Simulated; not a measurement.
# Timings for RbLaO2: PBE, r²SCANh and more

The system is a crystal of composition RbLaO2. A run at the r²SCANh level (4 atoms, 4×4×4 k mesh) needed 25 s, on 4 threads of an Arm Neoverse V1. Every run below took under a minute.

Cell: 4 atoms, space group R-3m, edges of 6.895 Å, angles of 31.5°, 19.82 Å³ per atom. Single points with forces, stress and populations, computed with an electronic-structure code. Settings: a 4×4×4 k mesh; no spin polarisation. Hardware for each run: 4 threads of an Arm Neoverse V1.

| Method | Basis | Gap (eV) | Pressure (GPa) | Largest force (eV/Å) | Wall time | Notes |
| --- | --- | --- | --- | --- | --- | --- |
| PBE | PAW, 420 eV | 3.50 | 1.2 | 0.009 | 1.4 s | also fields on a grid |
| HF | PAW, 420 eV | 12.43 | 4.3 | 0.167 | 28 s | also DOS and fields on a grid |
| r²SCANh | PAW, 500 eV | 4.66 | −0.5 | 0.035 | 25 s | also DOS |

No ratio to PBE is drawn for r²SCANh, since the runs differ in settings.

The r²SCANh run was launched with `dft run input.yaml --threads 4 --pin off --max-ram 6144MiB --backend cpu --events-out ev --progress --plain --runs-dir out`.

Times are wall-clock times, each measured once on a shared host, where other jobs can slow it. The program was a development build of December 2026, and later builds may differ in speed. Gaps are read on the k mesh, which can miss the band edges. Results belong to these settings; their convergence is not shown here.
